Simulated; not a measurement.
# C6H9NSi: results and run times by method

C6H9NSi (SMILES C=C[SiH]1C=CC=C1N) has 17 atoms, and is taken here as neutral and with spin multiplicity 1. A run at the r²SCAN-D4/def2-SVP level (161 basis functions) needed 4.2 s, on 2 threads of an Arm Neoverse V2.

Neighbour distances include: Si–C 1.87 to 1.91 Å, C–N 1.37 Å, C–C 1.32 to 1.44 Å, Si–H 1.47 Å. Single points, run with an electronic-structure code. Hardware for each run: 2 threads of an Arm Neoverse V2.

| Method | Basis | Energy (hartree) | HOMO–LUMO gap (eV) | Wall time | Notes |
| --- | --- | --- | --- | --- | --- |
| r²SCAN-D4 | def2-SVP (161 functions) | −577.74258 | 2.85 | 4.2 s | no search from other starts |
| HF | STO-3G (53 functions) | −568.92290 | – | 0.34 s |  |

No ratio is drawn from the two times, since the runs differ in settings.

The r²SCAN-D4/def2-SVP run was launched with `dft run input.yaml --threads 2 --pin off --max-ram 5220MiB --events-out events.jsonl --progress --plain --runs-dir runs`.

Each time is the wall time of a single run on a shared host, where other jobs can slow it. The program was a development build of December 2026, and later builds may differ in speed. Unless noted, its times include a search for a lower state from other starts. The results hold for the settings shown, and need not be converged.
